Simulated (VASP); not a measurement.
# La2Pt2O7 at 2 levels of theory: results, times and hardware

The system is a periodic cell of composition La2Pt2O7. A run at the r²SCAN level (22 atoms, 4×4×4 k mesh) took 38 min in VASP, with 1 MPI rank on an Intel Xeon Platinum 8259CL (Cascade Lake).

Cell: 22 atoms, space group Fd-3m, edges of 7.455 Å, angles of 60°, 13.32 Å³ per atom. Single points with forces, stress and field gradients, computed with VASP 6.6.1. Settings: plane waves to 520 eV with PAW (La, O, Pt); a 4×4×4 k mesh; no spin polarisation.
- PBE: 17 min with 1 MPI rank on an Intel Xeon Platinum 8488C (Sapphire Rapids); gap 0.89 eV, pressure 3.5 GPa, largest force 0.152 eV/Å
- r²SCAN: 38 min with 1 MPI rank on an Intel Xeon Platinum 8259CL (Cascade Lake); gap 1.21 eV, pressure 0.2 GPa, largest force 0.005 eV/Å

No ratio is drawn from the two times, since the runs differ in hardware and settings. From PBE to r²SCAN the gap goes from 0.89 to 1.21 eV. The time of r²SCAN includes a first step with PBE, which took 11 min. A busy host probably lengthened the run of PBE.

Each step of the r²SCAN run was launched with `mpirun -np 1 vasp_std > vasp.out`.

Each time is the wall time of a single run on a host shared with other jobs, which makes it rough. Gaps are read on the k mesh, which can miss the band edges. Results belong to these settings; their convergence is not shown here.
